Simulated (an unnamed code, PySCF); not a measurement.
The cost of calculations on As2

As2 has 2 atoms, and is taken here with a charge of +1 and with spin multiplicity 2. A run at the CCSDTQ/cc-pVDZ level (54 basis functions) needed 20 s in the unnamed code, on one NVIDIA H100 GPU and 2 threads of an AMD EPYC 7R13 (Zen 3).

Neighbour distances: As–As 2.09 Å. Single points, run with the unnamed code.

Method          Basis                    Energy (hartree)  Correlation energy (hartree)  Wall time  Hardware                                               Notes
PBE             cc-pVTZ (86 functions)   −4470.82109       –                             6.0 s      1 thread, Intel Xeon Platinum 8488C (Sapphire Rapids)  unrestricted
r²SCAN          cc-pVTZ (86 functions)   −4471.46440       –                             14 s       1 thread, Intel Xeon Platinum 8488C (Sapphire Rapids)  unrestricted; also forces
HF              cc-pVTZ (86 functions)   −4468.18110       –                             14 s       1 thread, Intel Xeon Platinum 8488C (Sapphire Rapids)  unrestricted
B3LYP           cc-pVTZ (86 functions)   −4471.57166       –                             5.5 s      1 thread, Intel Xeon Platinum 8488C (Sapphire Rapids)  unrestricted
HSE06           cc-pVTZ (86 functions)   −4470.94634       –                             11 s       1 thread, Intel Xeon Platinum 8488C (Sapphire Rapids)  unrestricted
r²SCAN0         cc-pVTZ (86 functions)   −4471.43522       –                             18 s       1 thread, Intel Xeon Platinum 8488C (Sapphire Rapids)  unrestricted
B2PLYP          cc-pVTZ (86 functions)   −4470.66943       –                             17 s       1 thread, Intel Xeon Platinum 8488C (Sapphire Rapids)  28 frozen orbitals; unrestricted
MP2             def2-SVP (64 functions)  −4467.68333       −0.14771                      12 s       1 thread, Intel Xeon Platinum 8488C (Sapphire Rapids)  28 frozen orbitals; unrestricted; also forces
RPA@PBE         cc-pVTZ (86 functions)   −4468.51370       −0.37279                      8.0 s      1 thread, Intel Xeon Platinum 8488C (Sapphire Rapids)  28 frozen orbitals; unrestricted
SC-NEVPT2(5,6)  cc-pVDZ (54 functions)   −4468.20180       –                             23 s       1 thread, Intel Xeon at 2.5 GHz                        frozen core; restricted open-shell; density fitting
CCSD(T)         cc-pVTZ (86 functions)   −4468.41642       −0.24167                      32 s       1 thread, Intel Xeon Platinum 8488C (Sapphire Rapids)  28 frozen orbitals; restricted open-shell; also forces
CCSDT(Q)        cc-pVTZ (86 functions)   −4468.41881       −0.23770                      2.2 min    1 thread, Intel Xeon Platinum 8488C (Sapphire Rapids)  28 frozen orbitals; unrestricted

No ratio to PBE/cc-pVTZ is drawn for the higher levels, because of different hardware or settings or searches for a lower state. ⟨S²⟩ of the unrestricted determinant reaches 1.12, against 0.75 for a pure spin state. The T1 diagnostic reaches 0.088, so coupled cluster is less dependable here than usual.

Neighbour distances: As–As 2.09 Å. Single points, run with PySCF 2.14.0. Settings: STO-6G (36 functions); unrestricted. Hardware for each run: 1 thread of an Arm Neoverse V1.

Method   Energy (hartree)  Correlation energy (hartree)  Notes
PBE      −4446.83341       –
r²SCAN   −4447.78993       –
B3LYP    −4447.58192       –
B2PLYP   −4446.95574       –                             18 frozen orbitals
MP2      −4445.03675       −0.13332                      18 frozen orbitals
CISD     −4445.02508       −0.12166                      18 frozen orbitals
CCSD(T)  −4445.04176       −0.13834                      18 frozen orbitals
CCSDT    −4445.04209       −0.13867                      18 frozen orbitals

CCSDT lies 0.33 millihartree below CCSD(T).

Another geometry was used too. Neighbour distances: As–As 2.19 Å. Single points, computed with the unnamed code. Settings: def2-TZVPP (96 functions); unrestricted.

Method     Energy (hartree)  Correlation energy (hartree)  Wall time  Hardware                                            Notes
revPBE-D4  −4471.06778       –                             3.3 s      2 threads, AMD EPYC 7R13 (Zen 3)
CCSD(T)    −4468.57969       −0.47622                      14 s       1 × NVIDIA H100 + 2 threads, AMD EPYC 7R13 (Zen 3)  18 frozen orbitals

No ratio is drawn from the two times, since the runs differ in hardware and settings. ⟨S²⟩ of the unrestricted determinant reaches 1.29, against 0.75 for a pure spin state. The T1 diagnostic reaches 0.051, so coupled cluster is less dependable here than usual.

Another geometry was used too. Neighbour distances: As–As 2.28 Å. Single points, computed with the unnamed code.

Method  Basis                   Energy (hartree)  Correlation energy (hartree)  Wall time  Hardware                                            Notes
PBE     cc-pVTZ (86 functions)  −4470.82781       –                             7.5 s      1 thread, Arm Neoverse V2                           unrestricted
CCSDTQ  cc-pVDZ (54 functions)  −4468.23993       −0.21705                      20 s       1 × NVIDIA H100 + 2 threads, AMD EPYC 7R13 (Zen 3)  28 frozen orbitals; restricted open-shell

No cost ratio is given, since the runs differ in hardware and settings.

The CCSDTQ/cc-pVDZ run was launched with:
    dft run in.yaml --threads 2 --pin off --events-out ev --progress --plain --max-ram 23808MiB --backend cuda --devices 0, --max-vram 18GiB

Times are wall-clock times, each measured once on a shared host, where other jobs can slow it. Other jobs may have used the GPU too. The times of the unnamed code are those of a development build of December 2026. Unless noted, its times include a search for a lower state from other starts. Results belong to these settings; their convergence is not shown here.
